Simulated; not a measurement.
What PBE and full CI cost for NaAl

NaAl has 2 atoms, and is taken here as neutral and with spin multiplicity 3, which need not be its ground state. A run at the full CI/aug-cc-pVDZ level (54 basis functions) needed 6.5 s, on 1 thread of an Arm Neoverse V1.

Neighbour distances: Na–Al 3.17 Å. Single points, computed with an electronic-structure code. Hardware for each run: 1 thread of an Arm Neoverse V1.

Method               Basis                       Energy (hartree)  Correlation energy (hartree)  Dipole (D)  Wall time  Notes
PBE                  aug-cc-pVDZ (54 functions)  −404.40638        –                             –           10 s       unrestricted
r²SCAN               aug-cc-pVDZ (54 functions)  −404.59775        –                             5.05        20 s       unrestricted; also forces
HF                   aug-cc-pVDZ (54 functions)  −403.73286        –                             –           1.8 s      unrestricted
B3LYP                aug-cc-pVDZ (54 functions)  −404.69066        –                             –           7.0 s      unrestricted
BHLYP                aug-cc-pVDZ (54 functions)  −404.64971        –                             –           3.2 s      unrestricted
PBE0                 aug-cc-pVDZ (54 functions)  −404.44366        –                             4.89        8.5 s      unrestricted; also forces
PBE-QIDH             aug-cc-pVDZ (54 functions)  −404.25258        –                             –           5.5 s      10 frozen orbitals; unrestricted
RPA@PBE              aug-cc-pVDZ (54 functions)  −403.83838        −0.11366                      –           14 s       10 frozen orbitals; unrestricted
FIC-NEVPT4(SD)(2,6)  6-31++G** (46 functions)    −403.75789        –                             –           3.0 s      frozen core; restricted open-shell
CCSD(T)              aug-cc-pVDZ (54 functions)  −403.79285        −0.05999                      –           11 s       10 frozen orbitals; unrestricted; also forces
BCCD(T)              aug-cc-pVDZ (54 functions)  −403.79457        −0.06171                      –           13 s       6 frozen orbitals; unrestricted
CCSDT                6-31G* (38 functions)       −403.75858        −0.05413                      –           6.5 s      10 frozen orbitals; unrestricted
CCSDT(Q)             aug-cc-pVDZ (54 functions)  −403.79376        −0.06090                      –           22 s       10 frozen orbitals; unrestricted
full CI              aug-cc-pVDZ (54 functions)  −403.79377        –                             –           6.5 s      10 frozen orbitals; restricted open-shell

No ratio to PBE/aug-cc-pVDZ is drawn for the higher levels, because of different settings or searches for a lower state. CCSDT(Q)/aug-cc-pVDZ lies 0.91 millihartree below CCSD(T)/aug-cc-pVDZ.

The full CI/aug-cc-pVDZ run was launched with:
    dft run in.yaml --threads 1 --pin off --events-out ev --progress --plain --max-ram 2393MiB

Each time is the wall time of a single run on a shared host, where other jobs can slow it. The times of the program are those of a development build of December 2026. Unless noted, its times include a search for a lower state from other starts. The results hold for the settings shown, and need not be converged.
